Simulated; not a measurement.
# How long does CCSD(T) take for C4H6S2Si?

C4H6S2Si (SMILES [SiH3]c1cscc1S) has 13 atoms, and is taken here as neutral and with spin multiplicity 1. A run at the CCSD(T)/def2-SVP level (140 basis functions) finished in 26 s, on 2 threads of an Intel Xeon Platinum 8259CL (Cascade Lake). Every run below took under a minute.

Neighbour distances include: C–S 1.71 to 1.77 Å, Si–C 1.87 Å, C–C 1.37 to 1.44 Å, S–H 1.35 Å. Single points, run with an electronic-structure code. Each one ran with 2 threads of an Intel Xeon Platinum 8259CL (Cascade Lake).

| Method | Basis | Energy (hartree) | Correlation energy (hartree) | Wall time | Notes |
| --- | --- | --- | --- | --- | --- |
| MP2 | def2-TZVPP (334 functions) | −1240.14047 | −1.11287 | 20 s | 19 frozen orbitals |
| CCSD(T) | def2-SVP (140 functions) | −1239.46558 | −0.98995 | 26 s | 19 frozen orbitals |

No ratio is drawn from the two times, since the runs differ in settings.

Another geometry was used too. Neighbour distances include: C–S 1.72 to 1.77 Å, Si–C 1.88 Å, C–C 1.36 to 1.43 Å, S–H 1.33 Å. Single point, computed with an electronic-structure code. Settings: def2-SVP (140 functions); no search from other starts. r²SCAN-D4 took 3.3 s on 2 threads of an Intel Xeon Platinum 8259CL (Cascade Lake). Result: energy −1241.27111 hartree, HOMO–LUMO gap 4.06 eV.

The CCSD(T)/def2-SVP run was launched with `dft run input.yaml --threads 2 --pin off --max-ram 5220MiB --events-out events.jsonl --progress --plain --runs-dir runs`.

Each time is the wall time of a single run on a host shared with other jobs, which makes it rough. The program was a development build of December 2026, and later builds may differ in speed. Unless noted, its times include a search for a lower state from other starts. Results belong to these settings; their convergence is not shown here.
